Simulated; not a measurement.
Zn15BSn16P31: results and run times by method

The system is a supercell of composition Zn15BSn16P31 with a charge of −1 per cell. A run at the HSE06 level (63 atoms, 1×1×1 shifted k mesh) finished in 2.9 min, on one NVIDIA H100 GPU and 4 threads of an AMD EPYC 7R13 (Zen 3). Every run below took under five minutes.

Cell: 63 atoms, edges of 11.244, 11.244 and 11.281 Å, angles of 90°, 22.64 Å³ per atom. Single point with forces, populations and analysis of states, computed with an electronic-structure code. Settings: plane waves to 420 eV with PAW; a 1×1×1 shifted k mesh; spin-polarised; symmetry off. HSE06 took 2.9 min on one NVIDIA H100 GPU and 4 threads of an AMD EPYC 7R13 (Zen 3). Result: largest force 0.404 eV/Å.

At one k point in this cell, the results of HSE06 may be off.

Starting cell: 63 atoms, edges of 11.244, 11.244 and 11.281 Å, angles of 90°, 22.64 Å³ per atom. Its atoms' positions may differ from those above. Relaxation of the atoms, computed with an electronic-structure code. Further output: populations. Settings: plane waves to 420 eV with PAW; a 1×1×1 shifted k mesh; spin-polarised; symmetry off. PBEsol took 42 s on one NVIDIA H100 GPU and 4 threads of an AMD EPYC 7R13 (Zen 3). Result: gap 0.24 eV, net moment 1.00 μB.

The HSE06 run was launched with:
    dft run in.yaml --threads 4 --pin off --max-ram 61750MiB --runs-dir r --events-out ev --progress --plain --backend cuda --devices 0, --max-vram 37GiB

Times are wall-clock times, each measured once on a host shared with other jobs, which makes it rough. Other jobs may have used the GPU too. The program was a development build of December 2026, and later builds may differ in speed. With spin, its times can include a search for a lower state. Gaps lie between the cell's highest filled and lowest empty level on the k mesh. The results hold for the settings shown, and need not be converged.
